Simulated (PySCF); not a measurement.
# Timings for C5H14GaN: PBE0 and B3LYP

C5H14GaN (SMILES C[N+](C)([GaH3-])C1CC1) has 21 atoms, and is taken here as neutral and with spin multiplicity 1. An NMR calculation at the B3LYP/pcSseg-1 level (213 basis functions) took 77 s in PySCF, on 1 thread of an Arm Neoverse N1. Every run below took under five minutes.

Neighbour distances include: Ga–N 2.19 Å, C–N 1.46 to 1.47 Å, C–C 1.49 to 1.50 Å, Ga–H 1.58 Å. NMR calculations, run with PySCF 2.14.0 (with in-house routines). Settings: pcSseg-1 (213 functions); density fitting. Hardware for each run: 1 thread of an Arm Neoverse N1.
- B3LYP: 77 s; mean C shielding 147.9 ppm, mean H shielding 29.08 ppm, HOMO–LUMO gap 7.89 eV
- PBE0 (continuum solvent, chloroform): 73 s; mean C shielding 153.9 ppm, mean H shielding 28.96 ppm, HOMO–LUMO gap 8.53 eV

No cost ratio is given, since the runs differ in settings.

Each time is the wall time of a single run on a shared host, where other jobs can slow it. The results hold for the settings shown, and need not be converged.
